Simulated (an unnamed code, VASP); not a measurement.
AgBr at 6 levels of theory: results, times and hardware

The system is a crystal of composition AgBr. A run at the HSE06 level (4 atoms, 4×4×4 k mesh) needed 4.2 min in the unnamed code, on 2 threads of an Arm Neoverse N1.

Cell: 4 atoms, space group Fm-3m, edges of 4.092, 4.092 and 5.784 Å, angles of 90°, 24.21 Å³ per atom. Single points with forces, stress and bands on a path, computed with the unnamed code. Settings: no spin polarisation. Hardware for each run: 2 threads of an Arm Neoverse N1.

Method  Basis        k mesh  Gap (eV)  Pressure (GPa)  Wall time  Notes
PBE     PAW, 420 eV  6×6×4   0.68      1.2             19 s       also fields on a grid
r²SCAN  PAW, 500 eV  6×6×4   1.29      0.0             24 s
HF      PAW, 420 eV  4×4×4   9.52      8.9             5.2 min
HSE06   PAW, 420 eV  4×4×4   2.03      1.0             4.2 min    also fields on a grid
PBE0    PAW, 420 eV  4×4×4   2.69      0.9             4.0 min    also fields on a grid

No ratio to PBE is drawn for r²SCAN, HSE06 or PBE0, since the runs differ in settings.

The cell is the same as above. Single points with forces and stress, computed with VASP 6.6.1. Settings: no spin polarisation.

Method  Basis                 k mesh  Gap (eV)  Pressure (GPa)  Hardware                                               Notes
PBE     PAW (Ag, Br), 500 eV  6×6×4   0.68      1.2             1 MPI rank, Intel Xeon Platinum 8259CL (Cascade Lake)  also fields on a grid
r²SCAN  PAW (Ag, Br), 550 eV  4×4×4   1.24      0.0             1 MPI rank, AMD EPYC 9R45 (Zen 5)
HF      PAW (Ag, Br), 400 eV  4×4×4   9.43      8.2             4 MPI ranks, AMD EPYC 9R45 (Zen 5)
PBE0    PAW (Ag, Br), 400 eV  4×4×4   2.69      0.5             4 MPI ranks, AMD EPYC 7571

The starting cell is the same as above. Relaxation of cell and atoms, run with the unnamed code. Settings: plane waves to 420 eV with PAW; a 4×4×4 k mesh; no spin polarisation. HSE06 took 7.5 min on 2 threads of an Arm Neoverse N1. Result: relaxed volume 24.80 Å³/atom, gap 2.02 eV.

Starting cell: 4 atoms, space group Fm-3m, edges of 4.133, 4.132 and 5.840 Å, angles of 90°, 24.93 Å³ per atom. Relaxations of cell and atoms, run with the unnamed code. Settings: a 6×6×4 k mesh; no spin polarisation. Each run used 2 threads of an Arm Neoverse N1.

Method  Basis        Relaxed volume (Å³/atom)  Gap (eV)  Wall time
PBEsol  PAW, 420 eV  22.84                     0.50      36 s
r²SCAN  PAW, 500 eV  24.21                     1.29      74 s

No ratio is drawn from the two times, since the runs differ in settings.

The HSE06 (single point) run was launched with:
    dft run input.yaml --threads 2 --pin off --max-ram 2211MiB --backend cpu --events-out ev --progress --plain --runs-dir out

Times are wall-clock times, each measured once on a shared host, where other jobs can slow it. The times of the unnamed code are those of a development build of December 2026. Gaps are read on the k mesh, which can miss the band edges. The results hold for the settings shown, and need not be converged.
